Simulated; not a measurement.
# Timings for C2H2FSi: PBE and PBE0

C2H2FSi (SMILES FCC#[Si+]) has 6 atoms, and is taken here with a charge of +1 and with spin multiplicity 1. A geometry optimisation at the PBE0-D4/def2-TZVP level (142 basis functions) finished in 39 s, on 2 threads of an Intel Xeon Platinum 8488C (Sapphire Rapids). Every run below took under a minute.

Neighbour distances at the start: Si–C 1.77 Å, C–F 1.35 Å, C–C 1.39 Å, C–H 1.10 to 1.14 Å. Geometry optimisation, computed with an electronic-structure code. Settings: def2-TZVP (142 functions). PBE0-D4 took 39 s on 2 threads of an Intel Xeon Platinum 8488C (Sapphire Rapids). Result: energy −466.14771 hartree.

Neighbour distances at the start: Si–C 1.79 Å, C–F 1.30 Å, C–C 1.35 Å, C–H 1.06 to 1.09 Å. Geometry optimisation, run with an electronic-structure code. Settings: def2-SVP (70 functions). PBE-D4 took 18 s on 2 threads of an Arm Neoverse V2. Result: energy −465.81741 hartree.

The PBE0-D4/def2-TZVP run was launched with `dft run in.yaml --threads 2 --pin off --events-out ev --progress --plain --max-ram 4352MiB`.

Each time is the wall time of a single run on a shared host, where other jobs can slow it. The times of the program are those of a development build of December 2026. Unless noted, its times include a search for a lower state from other starts. Results belong to these settings; their convergence is not shown here.
